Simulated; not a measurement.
# What PBE and PBE0 cost for AlB5

AlB5 has 6 atoms, and is taken here with a charge of +1 and with spin multiplicity 2. A run at the PBE0-D4/def2-TZVP level (192 basis functions) took 6.0 s, on 4 threads of an Arm Neoverse N1, building on an earlier run. Every run below took under a minute.

Neighbour distances: Al–B 2.20 Å, B–B 1.56 to 1.83 Å. Single points, run with an electronic-structure code. Settings: def2-TZVP (192 functions); unrestricted; no search from other starts; started from an earlier run. Each run used 4 threads of an Arm Neoverse N1.
- PBE-D4: 4.6 s; energy −365.88517 hartree
- r²SCAN-D4: 10 s; energy −366.09593 hartree
- PBE0-D4: 6.0 s; energy −365.91473 hartree

No ratio to PBE-D4 is drawn for r²SCAN-D4 or PBE0-D4, because of a start from an earlier run. ⟨S²⟩ of the unrestricted determinant reaches 0.97, against 0.75 for a pure spin state.

The PBE0-D4 run was launched with `dft run in.yaml --threads 4 --pin off --events-out ev --progress --plain --max-ram 3916MiB`.

Times are wall-clock times, each measured once on a host shared with other jobs, which makes it rough. The program was a development build of December 2026, and later builds may differ in speed. Results belong to these settings; their convergence is not shown here.
